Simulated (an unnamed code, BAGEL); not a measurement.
# Timings for BAsH6: HF and r²SCANh

BAsH6 has 8 atoms, and is taken here with a charge of −1 and with spin multiplicity 2. A run at the r²SCANh-D3(BJ)-ATM/def2-TZVPD level (145 basis functions) took 16 s in the unnamed code, on 4 threads of an Arm Neoverse V1.

Neighbour distances: B–As 2.05 Å, As–H 1.51 Å, B–H 1.21 Å. Single point with forces, computed with the unnamed code. Settings: def2-TZVPD (145 functions); unrestricted. r²SCANh-D3(BJ)-ATM took 16 s on 4 threads of an Arm Neoverse V1. Result: energy −2264.23564 hartree.

Another geometry was used too. Neighbour distances: B–As 2.06 Å, As–H 1.49 Å, B–H 1.19 Å. Single point, computed with BAGEL 1.2.2. Settings: def2-SVPD (106 functions); restricted open-shell; density fitting with qzvpp-jkfit. HF took 3.6 s on 1 thread of an Intel Xeon 6975P-C (Granite Rapids). Result: energy −2261.95296 hartree.

The r²SCANh-D3(BJ)-ATM/def2-TZVPD run was launched with `dft run in.yaml --threads 4 --pin off --events-out ev --progress --plain --max-ram 10444MiB`.

Times are wall-clock times, each measured once on a host shared with other jobs, which makes it rough. The times of the unnamed code are those of a development build of December 2026. Unless noted, its times include a search for a lower state from other starts. Results belong to these settings; their convergence is not shown here.
